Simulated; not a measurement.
# NiPbF6: results and run times by method

The system is a crystal of composition NiPbF6. A run at the r²SCAN level (8 atoms, 4×4×4 k mesh) finished in 25 s, on 2 threads of an Arm Neoverse V1. Every run below took under a minute.

Cell: 8 atoms, space group R-3, edges of 5.552 Å, angles of 56°, 13.71 Å³ per atom. Single points with forces and stress, run with an electronic-structure code. Settings: spin-polarised.

| Method | Basis | k mesh | Gap (eV) | Pressure (GPa) | Largest force (eV/Å) | Net moment (μB) | Wall time | Hardware | Notes |
| --- | --- | --- | --- | --- | --- | --- | --- | --- | --- |
| LDA | PAW, 420 eV | 5×5×5 | 0.11 | −5.2 | 0.398 | 2.00 | 7.3 s | 4 threads, Arm Neoverse V1 | also populations and fields on a grid |
| PBE | PAW, 420 eV | 6×6×6 | 0.30 | 3.7 | 0.150 | 2.00 | 39 s | 1 thread, Arm Neoverse V1 | also populations |
| r²SCAN | PAW, 500 eV | 4×4×4 | 0.77 | −1.7 | 0.355 | 2.00 | 25 s | 2 threads, Arm Neoverse V1 | also fields on a grid |

No ratio to PBE is drawn for r²SCAN, since the runs differ in hardware and settings.

The r²SCAN run was launched with `dft run input.yaml --threads 2 --pin off --max-ram 5120MiB --backend cpu --events-out ev --progress --plain --runs-dir out`.

Times are wall-clock times, each measured once on a shared host, where other jobs can slow it. The times of the program are those of a development build of December 2026. With spin, its times can include a search for a lower state. Gaps are read on the k mesh, which can miss the band edges. The results hold for the settings shown, and need not be converged.
